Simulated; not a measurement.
What r²SCAN and MP2 cost for CH5FNO2

CH5FNO2 (SMILES [NH3+]C(O)(O)F) has 10 atoms, and is taken here with a charge of +1 and with spin multiplicity 1. A run at the MP2/def2-TZVPP level (225 basis functions) needed 5.4 s, on 2 threads of an Arm Neoverse V1.

Neighbour distances include: C–F 1.35 Å, C–O 1.33 to 1.34 Å, C–N 1.56 Å, O–H 0.97 Å. Single points, computed with an electronic-structure code. Each run used 2 threads of an Arm Neoverse V1.

Method   Basis                       Energy (hartree)  Correlation energy (hartree)  HOMO–LUMO gap (eV)  Wall time  Notes
PBE0     def2-TZVPD (239 functions)  −345.70547        –                             10.19               8.7 s      also forces
MP2      def2-TZVPP (225 functions)  −345.42132        −1.09821                      –                   5.4 s      5 frozen orbitals
CCSD(T)  def2-SVP (95 functions)     −344.81449        −0.91113                      –                   8.4 s      5 frozen orbitals

No ratio to PBE0/def2-TZVPD is drawn for MP2/def2-TZVPP or CCSD(T)/def2-SVP, since the runs differ in settings.

Another geometry was used too. Neighbour distances include: C–F 1.37 Å, C–O 1.34 Å, C–N 1.53 Å, O–H 0.97 Å. Single point, computed with an electronic-structure code. Settings: def2-SVP (95 functions); no search from other starts. r²SCAN-D4 took 1.7 s on 2 threads of an Arm Neoverse V1. Result: energy −345.48364 hartree.

The MP2/def2-TZVPP run was launched with:
    dft run input.yaml --threads 2 --pin off --max-ram 4350MiB --events-out events.jsonl --progress --plain --runs-dir runs

Each time is the wall time of a single run on a host shared with other jobs, which makes it rough. The times of the program are those of a development build of December 2026. Unless noted, its times include a search for a lower state from other starts. The results hold for the settings shown, and need not be converged.
